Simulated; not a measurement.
# Ga2H2Cl2F2: results and run times by method

Ga2H2Cl2F2 (SMILES [F][GaH-]1[F+][GaH-]([Cl])[Cl+]1) has 8 atoms, and is taken here as neutral and with spin multiplicity 1. A run at the CCSD(T)/def2-SVP level (138 basis functions) finished in 39 s, on 2 threads of an Arm Neoverse V2. Every run below took under a minute.

Neighbour distances: Ga–Cl 2.14 to 2.37 Å, Ga–F 1.74 to 1.93 Å, Ga–H 1.54 Å. Single points, computed with an electronic-structure code. Each run used 2 threads of an Arm Neoverse V2.
- MP2 (def2-TZVPP, 270 functions; 30 frozen orbitals): 12 s; energy −4967.23836 hartree, correlation energy −1.33381 hartree
- CCSD(T) (def2-SVP, 138 functions; 30 frozen orbitals): 39 s; energy −4965.94617 hartree, correlation energy −1.10380 hartree

No ratio is drawn from the two times, since the runs differ in settings.

Another geometry was used too. Neighbour distances: Ga–Cl 2.06 to 2.30 Å, Ga–F 1.74 to 2.06 Å, Ga–H 1.50 to 1.53 Å. Single point, run with an electronic-structure code. Settings: def2-SVP (138 functions); no search from other starts. r²SCAN-D4 took 3.9 s on 2 threads of an Arm Neoverse V2. Result: energy −4970.13426 hartree, HOMO–LUMO gap 6.82 eV.

The CCSD(T)/def2-SVP run was launched with `dft run input.yaml --threads 2 --pin off --max-ram 6090MiB --events-out events.jsonl --progress --plain --runs-dir runs`.

Each time is the wall time of a single run on a host shared with other jobs, which makes it rough. The program was a development build of December 2026, and later builds may differ in speed. Unless noted, its times include a search for a lower state from other starts. The results hold for the settings shown, and need not be converged.
